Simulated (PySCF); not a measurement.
# C7H12 at 3 levels of theory: results, times and hardware

C7H12 (SMILES C=CC(C)(C)C=C) has 19 atoms, and is taken here as neutral and with spin multiplicity 1. An NMR calculation at the PBE0/pcSseg-1 level (179 basis functions) took 34 s in PySCF, on 1 thread of an Arm Neoverse V2. Every run below took under a minute.

Neighbour distances: C–C 1.32 to 1.54 Å, C–H 1.08 to 1.09 Å. NMR calculations, computed with PySCF 2.14.0 (with in-house routines). Settings: density fitting. Hardware for each run: 1 thread of an Arm Neoverse V2.
- OLYP (6-31G-J, 132 functions; also field gradients): 28 s; mean C shielding 100.3 ppm, mean H shielding 29.58 ppm, HOMO–LUMO gap 5.88 eV
- B97-2 (pcSseg-1, 179 functions; also fields on a grid): 31 s; mean C shielding 95.1 ppm, mean H shielding 28.46 ppm, HOMO–LUMO gap 7.55 eV
- PBE0 (pcSseg-1, 179 functions; also field gradients and fields on a grid): 34 s; mean C shielding 93.8 ppm, mean H shielding 28.33 ppm, HOMO–LUMO gap 7.86 eV

No ratio to OLYP/6-31G-J is drawn for B97-2/pcSseg-1 or PBE0/pcSseg-1, since the runs differ in settings.

Times are wall-clock times, each measured once on a shared host, where other jobs can slow it. Results belong to these settings; their convergence is not shown here.
